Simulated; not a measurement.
# The cost of calculations on AsHO

AsHO has 3 atoms, and is taken here with a charge of +1 and with spin multiplicity 2. A run at the CCSD(T)/def2-QZVPP level (176 basis functions) finished in 2.2 min, on 1 thread of an Arm Neoverse V1. Every run below took under five minutes.

Neighbour distances: As–O 1.62 Å, As–H 1.57 Å. Single points, run with an electronic-structure code. Settings: def2-QZVPP (176 functions). Each run used 1 thread of an Arm Neoverse V1.

| Method | Energy (hartree) | Correlation energy (hartree) | Wall time | Notes |
| --- | --- | --- | --- | --- |
| BLYP | −2311.43900 | – | 4.7 s | unrestricted |
| PBE | −2310.97449 | – | 5.5 s | unrestricted |
| B97M-V | −2310.93687 | – | 19 s | unrestricted |
| r²SCAN | −2311.32947 | – | 11 s | unrestricted |
| HF | −2309.35406 | – | 27 s | unrestricted |
| B3LYP | −2311.41828 | – | 7.5 s | unrestricted |
| PBE0 | −2311.01840 | – | 8.0 s | unrestricted |
| ωB97M-V | −2311.22267 | – | 23 s | unrestricted |
| B2PLYP | −2310.91929 | – | 21 s | 15 frozen orbitals; unrestricted |
| CCSD(T) | −2309.73154 | −0.38531 | 2.2 min | 15 frozen orbitals; restricted open-shell |

No ratio to PBE is drawn for the higher levels, because of different settings or searches for a lower state. The T1 diagnostic reaches 0.086, so coupled cluster is less dependable here than usual.

The CCSD(T) run was launched with `dft run in.yaml --threads 1 --pin off --events-out ev --progress --plain --max-ram 2393MiB`.

Times are wall-clock times, each measured once on a host shared with other jobs, which makes it rough. The program was a development build of December 2026, and later builds may differ in speed. Unless noted, its times include a search for a lower state from other starts. Results belong to these settings; their convergence is not shown here.
